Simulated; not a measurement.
# Timings for HgS: PBE, r²SCAN and more

The system is a periodic cell of composition HgS. A run at the r²SCAN level (2 atoms, 18×18×18 k mesh) finished in 4.3 min, on 1 thread of an Arm Neoverse V1. Every run below took under five minutes.

Cell: 2 atoms, edges of 4.235 Å, angles of 120°, 120° and 90.1°, 26.87 Å³ per atom. Single points with forces, stress, bands on a path, DOS, Bader charges, populations and fields on a grid, computed with an electronic-structure code. Settings: an 18×18×18 k mesh; no spin polarisation. Each one ran with 1 thread of an Arm Neoverse V1.
- LDA (plane waves to 420 eV with PAW): 2.1 min; no gap, pressure −4.9 GPa
- PBE (plane waves to 420 eV with PAW): 1.9 min; no gap, pressure 0.0 GPa
- r²SCAN (plane waves to 500 eV with PAW): 4.3 min; no gap, pressure −1.7 GPa

No ratio to PBE is drawn for r²SCAN, since the runs differ in settings.

The r²SCAN run was launched with `dft run input.yaml --threads 1 --pin off --max-ram 2560MiB --backend cpu --events-out ev --progress --plain --runs-dir out`.

Times are wall-clock times, each measured once on a shared host, where other jobs can slow it. The program was a development build of December 2026, and later builds may differ in speed. The results hold for the settings shown, and need not be converged.
